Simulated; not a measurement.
# The cost of calculations on C6H9B

C6H9B (SMILES BC1CC(=C)C1=C) has 16 atoms, and is taken here as neutral and with spin multiplicity 1. A run at the r²SCAN-D4/def2-SVP level (143 basis functions) finished in 1.6 s, on 4 threads of an Arm Neoverse V2. Every run below took under ten seconds.

Neighbour distances: C–C 1.32 to 1.55 Å, B–C 1.56 Å, C–H 1.08 to 1.09 Å, B–H 1.17 Å. Single points, computed with an electronic-structure code. Each run used 4 threads of an Arm Neoverse V2.
- r²SCAN-D4 (def2-SVP, 143 functions; no search from other starts): 1.6 s; energy −258.44871 hartree
- HF (STO-3G, 44 functions): 0.14 s; energy −253.93646 hartree

No cost ratio is given, since the runs differ in settings.

The r²SCAN-D4/def2-SVP run was launched with `dft run input.yaml --threads 4 --pin off --max-ram 7830MiB --events-out events.jsonl --progress --plain --runs-dir runs`.

Times are wall-clock times, each measured once on a shared host, where other jobs can slow it. The program was a development build of December 2026, and later builds may differ in speed. Unless noted, its times include a search for a lower state from other starts. Results belong to these settings; their convergence is not shown here.
